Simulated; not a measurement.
# Timings for C2H2GeSi: HF and r²SCAN

C2H2GeSi (SMILES [SiH]#C[C]#[GeH]) has 6 atoms, and is taken here as neutral and with spin multiplicity 1. A run at the r²SCAN-D4/def2-SVP level (88 basis functions) finished in 2.6 s, on 2 threads of an Intel Xeon at 2.5 GHz (Skylake/Cascade Lake).

Neighbour distances include: Ge–C 1.93 Å, Si–C 1.84 Å, C–C 1.23 Å, Ge–H 1.63 Å. Single points, run with an electronic-structure code. Hardware for each run: 2 threads of an Intel Xeon at 2.5 GHz (Skylake/Cascade Lake).

| Method | Basis | Energy (hartree) | Wall time | Notes |
| --- | --- | --- | --- | --- |
| r²SCAN-D4 | def2-SVP (88 functions) | −2443.26769 | 2.6 s | no search from other starts |
| HF | STO-3G (39 functions) | −2413.14823 | 0.66 s |  |

No cost ratio is given, since the runs differ in settings.

The r²SCAN-D4/def2-SVP run was launched with `dft run input.yaml --threads 2 --pin off --max-ram 4350MiB --events-out events.jsonl --progress --plain --runs-dir runs`.

Each time is the wall time of a single run on a shared host, where other jobs can slow it. The times of the program are those of a development build of December 2026. Unless noted, its times include a search for a lower state from other starts. The results hold for the settings shown, and need not be converged.
